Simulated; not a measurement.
How long does r²SCAN take for B2SiHF?

B2SiHF (SMILES FBB=[Si]) has 5 atoms, and is taken here as neutral and with spin multiplicity 1. A run at the r²SCAN-D4/def2-SVP level (65 basis functions) finished in 0.86 s, on 2 threads of an Arm Neoverse V1.

Neighbour distances: B–Si 1.84 Å, B–F 1.37 Å, B–B 1.57 Å, B–H 1.19 Å. Single points, run with an electronic-structure code. Hardware for each run: 2 threads of an Arm Neoverse V1.

Method     Basis                    Energy (hartree)  Wall time  Notes
r²SCAN-D4  def2-SVP (65 functions)  −439.19204        0.86 s     no search from other starts
HF         STO-3G (25 functions)    −432.79901        0.10 s

No cost ratio is given, since the runs differ in settings.

The r²SCAN-D4/def2-SVP run was launched with:
    dft run input.yaml --threads 2 --pin off --max-ram 4350MiB --events-out events.jsonl --progress --plain --runs-dir runs

Each time is the wall time of a single run on a host shared with other jobs, which makes it rough. The times of the program are those of a development build of December 2026. Unless noted, its times include a search for a lower state from other starts. Results belong to these settings; their convergence is not shown here.
